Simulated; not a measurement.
How long does r²SCAN take for BeNSF?

BeNSF (SMILES F[S]1=[N][Be]1) has 4 atoms, and is taken here as neutral and with spin multiplicity 1. A run at the r²SCAN-D4/def2-SVP level (55 basis functions) took 2.4 s, on 1 thread of an Intel Xeon at 2.5 GHz (Skylake/Cascade Lake). Every run below took under ten seconds.

Neighbour distances: S–F 1.73 Å, N–S 1.62 Å, Be–S 2.05 Å, Be–N 1.49 Å. Single points, computed with an electronic-structure code. Each one ran with 1 thread of an Intel Xeon at 2.5 GHz (Skylake/Cascade Lake).

Method     Basis                    Energy (hartree)  Wall time  Notes
r²SCAN-D4  def2-SVP (55 functions)  −567.04195        2.4 s      no search from other starts
HF         STO-3G (24 functions)    −559.19551        1.1 s

No ratio is drawn from the two times, since the runs differ in settings.

The r²SCAN-D4/def2-SVP run was launched with:
    dft run input.yaml --threads 1 --pin off --max-ram 2610MiB --events-out events.jsonl --progress --plain --runs-dir runs

Times are wall-clock times, each measured once on a host shared with other jobs, which makes it rough. The times of the program are those of a development build of December 2026. Unless noted, its times include a search for a lower state from other starts. The results hold for the settings shown, and need not be converged.
